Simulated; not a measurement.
# How long does HSE06 take for GaB63N64?

The system is a supercell of composition GaB63N64. A run at the HSE06 level (128 atoms, 1×1×1 shifted k mesh) took 16 s, on one NVIDIA H100 GPU and 4 threads of an AMD EPYC 7R13 (Zen 3), building on an earlier run. Every run below took under a minute.

Cell: 128 atoms, edges of 9.953, 9.953 and 12.991 Å, angles of 90°, 90° and 120°, 8.71 Å³ per atom. Single points with forces, computed with an electronic-structure code. Settings: no spin polarisation. Hardware for each run: one NVIDIA H100 GPU and 4 threads of an AMD EPYC 7R13 (Zen 3).

| Method | Basis | k mesh | Gap (eV) | Largest force (eV/Å) | Wall time | Notes |
| --- | --- | --- | --- | --- | --- | --- |
| PBE | PAW (an earlier set), 420 eV | 2×2×2 shifted | 3.86 | 0.055 | 8.2 s | started from an earlier run; also populations and analysis of states |
| r²SCAN | PAW (an earlier set), 500 eV | 1×1×1 shifted | 4.42 | 0.221 | 3.0 s |  |
| HSE06 | PAW (an earlier set), 420 eV | 1×1×1 shifted | 5.19 | 0.260 | 16 s | started from an earlier run; also populations and analysis of states |

No ratio to PBE is drawn for r²SCAN or HSE06, since the runs differ in settings.

Each time is the wall time of a single run on a shared host, where other jobs can slow it. Other jobs may have used the GPU too. The times of the program are those of a development build of December 2026. Gaps lie between the cell's highest filled and lowest empty level on the k mesh. The 1×1×1 mesh is coarse, and a denser one would cost more. Results belong to these settings; their convergence is not shown here.
